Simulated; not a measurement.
# How long does PBE0 take for C24H14O6?

C24H14O6 (SMILES c1coc(-c2ccc(-c3ccc(-c4ccc(-c5ccc(-c6ccco6)o5)o4)o3)o2)c1) has 44 atoms, and is taken here as neutral and with spin multiplicity 3, which need not be its ground state. A run at the PBE0-D3(BJ)/cc-pVTZ level (1096 basis functions) needed 46 s, on one NVIDIA H100 GPU and 2 threads of an AMD EPYC 7R13 (Zen 3). Every run below took under a minute.

Neighbour distances: C–O 1.36 Å, C–C 1.37 to 1.43 Å, C–H 1.09 Å. Single points, computed with an electronic-structure code. Settings: density fitting. Each one ran with one NVIDIA H100 GPU and 2 threads of an AMD EPYC 7R13 (Zen 3).
- PBE-D4 (def2-TZVP, 1014 functions; unrestricted; no search from other starts; started from an earlier run): 8.6 s; energy −1373.15075 hartree
- PBE0-D3(BJ) (cc-pVTZ, 1096 functions; restricted open-shell; also forces): 46 s; energy −1373.11841 hartree, dipole 0.91 D

No cost ratio is given, since the runs differ in settings.

The PBE0-D3(BJ)/cc-pVTZ run was launched with `dft run in.yaml --threads 2 --pin off --events-out ev --progress --plain --max-ram 20480MiB --backend cuda --devices 0, --max-vram 18GiB`.

Each time is the wall time of a single run on a host shared with other jobs, which makes it rough. Other jobs may have used the GPU too. The times of the program are those of a development build of December 2026. Unless noted, its times include a search for a lower state from other starts. Results belong to these settings; their convergence is not shown here.
